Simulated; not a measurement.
# The cost of calculations on C6H7NO2

C6H7NO2 (SMILES C=C(O)C1=CC1C(=N)O) has 16 atoms, and is taken here as neutral and with spin multiplicity 1. A run at the CCSD(T)/def2-SVP level (161 basis functions) finished in 89 s, on 2 threads of an Intel Xeon Platinum 8375C (Ice Lake).

Neighbour distances include: C–O 1.35 to 1.36 Å, C–N 1.27 Å, C–C 1.30 to 1.51 Å, O–H 0.97 Å. Single points, computed with an electronic-structure code. Each run used 2 threads of an Intel Xeon Platinum 8375C (Ice Lake).

| Method | Basis | Energy (hartree) | Correlation energy (hartree) | Wall time | Notes |
| --- | --- | --- | --- | --- | --- |
| MP2 | def2-TZVPP (377 functions) | −437.14120 | −1.62167 | 25 s | 9 frozen orbitals |
| CCSD(T) | def2-SVP (161 functions) | −436.43058 | −1.41633 | 89 s | 9 frozen orbitals |

No ratio is drawn from the two times, since the runs differ in settings.

Another geometry was used too. Neighbour distances include: C–O 1.34 to 1.36 Å, C–N 1.26 Å, C–C 1.30 to 1.51 Å, O–H 0.97 Å. Single point, run with an electronic-structure code. Settings: def2-SVP (161 functions); no search from other starts. r²SCAN-D4 took 3.6 s on 2 threads of an Intel Xeon Platinum 8375C (Ice Lake). Result: energy −437.37915 hartree, HOMO–LUMO gap 3.85 eV.

The CCSD(T)/def2-SVP run was launched with `dft run input.yaml --threads 2 --pin off --max-ram 5220MiB --events-out events.jsonl --progress --plain --runs-dir runs`.

Times are wall-clock times, each measured once on a host shared with other jobs, which makes it rough. The program was a development build of December 2026, and later builds may differ in speed. Unless noted, its times include a search for a lower state from other starts. Results belong to these settings; their convergence is not shown here.
